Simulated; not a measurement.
# What LDA and CCSD(T) cost for Pb2O3

Pb2O3 has 5 atoms, and is taken here as neutral and with spin multiplicity 1. A run at the CCSD(T)/def2-TZVPP level (193 basis functions) took 2.4 min, on 4 threads of an Arm Neoverse V2, building on an earlier run.

Neighbour distances: Pb–Pb 3.28 Å, Pb–O 2.15 to 2.36 Å, O–O 1.31 Å. Single points, computed with an electronic-structure code. Settings: no search from other starts; core potential; started from an earlier run. Each run used 4 threads of an Arm Neoverse V2.

| Method | Basis | Energy (hartree) | Correlation energy (hartree) | HOMO–LUMO gap (eV) | Wall time | Notes |
| --- | --- | --- | --- | --- | --- | --- |
| LDA | def2-TZVP (193 functions) | −609.38784 | – | 1.02 | 0.95 s |  |
| BLYP-D4 | def2-TZVP (193 functions) | −611.44249 | – | 0.98 | 1.8 s |  |
| r²SCAN-D4 | def2-TZVP (193 functions) | −611.54109 | – | 1.12 | 3.1 s |  |
| BHLYP-D4 | def2-TZVP (193 functions) | −611.06800 | – | 3.54 | 2.8 s |  |
| PBE0-D4 | def2-TZVP (193 functions) | −611.21037 | – | 2.28 | 3.2 s |  |
| MP2 | def2-TZVP (193 functions) | −609.74973 | −1.55303 | – | 8.0 s | 11 frozen orbitals |
| CCSD(T) | def2-TZVPP (193 functions) | −609.73817 | −1.54147 | – | 2.4 min | 11 frozen orbitals |

No ratio to LDA/def2-TZVP is drawn for the higher levels, because of different settings or a start from an earlier run. The T1 diagnostic reaches 0.059, so coupled cluster is less dependable here than usual.

The CCSD(T)/def2-TZVPP run was launched with `dft run in.yaml --threads 4 --pin off --events-out ev --progress --plain --max-ram 4787MiB`.

Each time is the wall time of a single run on a shared host, where other jobs can slow it. The program was a development build of December 2026, and later builds may differ in speed. Results belong to these settings; their convergence is not shown here.
